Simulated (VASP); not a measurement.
# Timings for ReGe2S4: PBE and r²SCAN

The system is a crystal of composition ReGe2S4. A run at the r²SCAN level (7 atoms, 6×6×6 k mesh) finished in 53 min in VASP, with 1 MPI rank on an AMD EPYC (Zen 5).

Cell: 7 atoms, space group P31m, edges of 6.111, 6.111 and 6.080 Å, angles of 90°, 90° and 120°, 28.09 Å³ per atom. Single points with forces, stress and populations, computed with VASP 6.6.1. Settings: a 6×6×6 k mesh; spin-polarised.

| Method | Basis | Gap (eV) | Pressure (GPa) | Largest force (eV/Å) | Net moment (μB) | Wall time | Hardware |
| --- | --- | --- | --- | --- | --- | --- | --- |
| PBE | PAW (Ge_d, Re, S), 600 eV | none | 0.2 | 0.182 | 0.21 | 16 min | 1 MPI rank, Intel Xeon |
| r²SCAN | PAW (Ge_d, Re, S), 660 eV | none | −1.1 | 0.282 | 0.94 | 53 min | 1 MPI rank, AMD EPYC (Zen 5) |

No ratio is drawn from the two times, since the runs differ in hardware and settings. The time of r²SCAN includes a first step with PBE, which took 14 min.

Each step of the r²SCAN run was launched with `mpirun -np 1 vasp_std > vasp.out`.

Times are wall-clock times, each measured once on a shared host, where other jobs can slow it. Results belong to these settings; their convergence is not shown here.
